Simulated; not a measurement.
# How long does CCSDT(Q) take for AlSiH2?

AlSiH2 has 4 atoms, and is taken here with a charge of +1 and with spin multiplicity 3, which need not be its ground state. A run at the CCSDT(Q)/cc-pVTZ level (96 basis functions) took 16 s, on one NVIDIA H100 GPU and 2 threads of an AMD EPYC 7R13 (Zen 3). Every run below took under a minute.

Neighbour distances: Al–Si 2.51 Å, Si–H 1.50 Å. Single points, computed with an electronic-structure code. Settings: unrestricted.

| Method | Basis | Energy (hartree) | Correlation energy (hartree) | Wall time | Hardware | Notes |
| --- | --- | --- | --- | --- | --- | --- |
| PBE | cc-pVTZ (96 functions) | −532.48673 | – | 1.7 s | 1 × NVIDIA H100 + 2 threads, AMD EPYC 7R13 (Zen 3) |  |
| r²SCAN | cc-pVTZ (96 functions) | −532.71929 | – | 1.5 s | 1 × NVIDIA H100 + 2 threads, AMD EPYC 7R13 (Zen 3) |  |
| HF | cc-pVTZ (96 functions) | −531.71633 | – | 0.88 s | 1 thread, AMD EPYC 7R13 (Zen 3) |  |
| B3LYP | cc-pVTZ (96 functions) | −532.81610 | – | 1.8 s | 1 × NVIDIA H100 + 2 threads, AMD EPYC 7R13 (Zen 3) |  |
| PBE0 | cc-pVTZ (96 functions) | −532.53668 | – | 1.4 s | 1 × NVIDIA H100 + 2 threads, AMD EPYC 7R13 (Zen 3) |  |
| ωB97M-V | cc-pVTZ (96 functions) | −532.72703 | – | 3.7 s | 1 × NVIDIA H100 + 2 threads, AMD EPYC 7R13 (Zen 3) |  |
| B2PLYP | cc-pVTZ (96 functions) | −532.53318 | – | 2.1 s | 1 × NVIDIA H100 + 2 threads, AMD EPYC 7R13 (Zen 3) | 10 frozen orbitals |
| RPA@PBE | cc-pVTZ (96 functions) | −532.00101 | −0.31037 | 4.2 s | 1 × NVIDIA H100 + 2 threads, AMD EPYC 7R13 (Zen 3) | 10 frozen orbitals |
| CCSD(T) | cc-pVTZ (96 functions) | −531.88348 | −0.16713 | 6.0 s | 1 × NVIDIA H100 + 2 threads, AMD EPYC 7R13 (Zen 3) | 10 frozen orbitals |
| CCSD(T) | def2-QZVPP (200 functions) | −531.89859 | −0.17502 | 23 s | 4 threads, Arm Neoverse V1 | 10 frozen orbitals |
| CCSDT(Q) | cc-pVTZ (96 functions) | −531.88528 | −0.16893 | 16 s | 1 × NVIDIA H100 + 2 threads, AMD EPYC 7R13 (Zen 3) | 10 frozen orbitals |
| CCSDTQ | cc-pVDZ (46 functions) | −531.84086 | −0.14447 | 21 s | 1 × NVIDIA H100 + 2 threads, AMD EPYC 7R13 (Zen 3) | 10 frozen orbitals |

No ratio to PBE/cc-pVTZ is drawn for the higher levels, because of different hardware or settings or searches for a lower state. CCSDT(Q)/cc-pVTZ lies 1.80 millihartree below CCSD(T)/cc-pVTZ.

The CCSDT(Q)/cc-pVTZ run was launched with `dft run in.yaml --threads 2 --pin off --events-out ev --progress --plain --max-ram 16896MiB --backend cuda --devices 0, --max-vram 18GiB`.

Times are wall-clock times, each measured once on a shared host, where other jobs can slow it. Other jobs may have used the GPU too. The program was a development build of December 2026, and later builds may differ in speed. Unless noted, its times include a search for a lower state from other starts. Results belong to these settings; their convergence is not shown here.
